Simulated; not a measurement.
# HfCu: results and run times by method

The system is a crystal of composition HfCu. A run at the r²SCAN level (2 atoms, 10×10×10 k mesh) needed 4.4 s, on 2 threads of an Arm Neoverse V2.

Cell: 2 atoms, space group Pm-3m, edges of 3.241 Å, angles of 90°, 17.02 Å³ per atom. Single points with forces, stress and populations, computed with an electronic-structure code. Settings: a 10×10×10 k mesh; no spin polarisation. Hardware for each run: 2 threads of an Arm Neoverse V2.

| Method | Basis | Gap (eV) | Pressure (GPa) | Wall time | Notes |
| --- | --- | --- | --- | --- | --- |
| LDA | PAW, 420 eV | none | −10.1 | 2.1 s |  |
| PBEsol | PAW, 420 eV | none | −5.7 | 2.2 s |  |
| r²SCAN | PAW, 500 eV | none | −3.0 | 4.4 s | also fields on a grid |

No ratio to LDA is drawn for r²SCAN, since the runs differ in settings.

Starting cell: 2 atoms, space group Pm-3m, edges of 3.324 Å, angles of 90°, 18.36 Å³ per atom. Relaxation of cell and atoms, run with an electronic-structure code. Settings: plane waves to 500 eV with PAW; a 6×6×6 k mesh; no spin polarisation. r²SCAN took 14 s on 1 thread of a virtual AMD Turin (Zen 5). Result: relaxed volume 16.67 Å³/atom, no gap.

The r²SCAN (single point) run was launched with `dft run input.yaml --threads 2 --pin off --max-ram 2662MiB --backend cpu --events-out ev --progress --plain --runs-dir out`.

Times are wall-clock times, each measured once on a shared host, where other jobs can slow it. The times of the program are those of a development build of December 2026. The results hold for the settings shown, and need not be converged.
